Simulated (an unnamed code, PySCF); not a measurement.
C2H2O2 at 11 levels of theory: results, times and hardware

C2H2O2 has 6 atoms, and is taken here with a charge of +1 and with spin multiplicity 2. A run at the CCSD(T)/def2-TZVPP level (152 basis functions) took 22 s in the unnamed code, on 4 threads of an Intel Xeon 6975P-C (Granite Rapids).

Neighbour distances: C–O 1.20 Å, C–C 1.52 Å, C–H 1.11 Å. Single points, run with the unnamed code. Settings: unrestricted. Each run used 4 threads of an Intel Xeon 6975P-C (Granite Rapids).

Method     Basis                       Energy (hartree)  Correlation energy (hartree)  Wall time  Notes
PBE-D4     def2-TZVPP (152 functions)  −227.30533        –                             0.60 s
r²SCAN-D4  def2-TZVPP (152 functions)  −227.42712        –                             1.2 s
B3LYP-D4   def2-TZVPP (152 functions)  −227.54207        –                             0.85 s
PBE0-D4    def2-TZVPP (152 functions)  −227.28314        –                             0.80 s
ωB97M-V    def2-TZVPP (152 functions)  −227.45828        –                             4.7 s
B2PLYP     def2-TZVPP (152 functions)  −227.37463        –                             3.3 s      4 frozen orbitals
MP2        def2-QZVPP (288 functions)  −227.06806        −0.73190                      27 s       4 frozen orbitals
CCSD(T)    def2-TZVPP (152 functions)  −227.10279        −0.77677                      22 s       4 frozen orbitals

No ratio to PBE-D4/def2-TZVPP is drawn for the higher levels, because of different settings or searches for a lower state. ⟨S²⟩ of the unrestricted determinant reaches 1.04, against 0.75 for a pure spin state. The T1 diagnostic reaches 0.080, so coupled cluster is less dependable here than usual.

Another geometry was used too. Neighbour distances: C–O 1.20 Å, C–C 1.52 Å, C–H 1.12 Å. Single points, run with PySCF 2.14.0 (with in-house routines). Settings: ma-def2-TZVP (152 functions); unrestricted; density fitting. Each one ran with 1 thread of an Arm Neoverse V1.

Method       Energy (hartree)
PBE-D3(BJ)   −227.30579
HF           −226.29617
PBE0-D3(BJ)  −227.28290

The CCSD(T)/def2-TZVPP run was launched with:
    dft run in.yaml --threads 4 --pin off --events-out ev --progress --plain --max-ram 10444MiB

Times are wall-clock times, each measured once on a shared host, where other jobs can slow it. The unnamed code was a development build of December 2026, and later builds may differ in speed. Unless noted, its times include a search for a lower state from other starts. Results belong to these settings; their convergence is not shown here.
